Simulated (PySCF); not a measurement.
# How long does PBE0 take for C6H11OP?

C6H11OP (SMILES C=CP(C)(=O)C(=C)C) has 19 atoms, and is taken here as neutral and with spin multiplicity 1. An NMR calculation at the PBE0/def2-SVP level (171 basis functions) finished in 22 s in PySCF, on 1 thread of an Arm Neoverse V2. Every run below took under a minute.

Neighbour distances: P–O 1.47 Å, C–P 1.82 to 1.84 Å, C–C 1.32 to 1.49 Å, C–H 1.08 to 1.09 Å. NMR calculations, computed with PySCF 2.14.0 (with in-house routines). Settings: density fitting. Each run used 1 thread of an Arm Neoverse V2.
- LDA (MINI, 55 functions): 8.3 s; mean C shielding 132.3 ppm, mean H shielding 26.54 ppm, HOMO–LUMO gap 3.21 eV
- PBE0 (def2-SVP, 171 functions): 22 s; mean C shielding 100.2 ppm, mean H shielding 28.17 ppm, HOMO–LUMO gap 6.79 eV

No ratio is drawn from the two times, since the runs differ in settings.

Each time is the wall time of a single run on a shared host, where other jobs can slow it. Results belong to these settings; their convergence is not shown here.
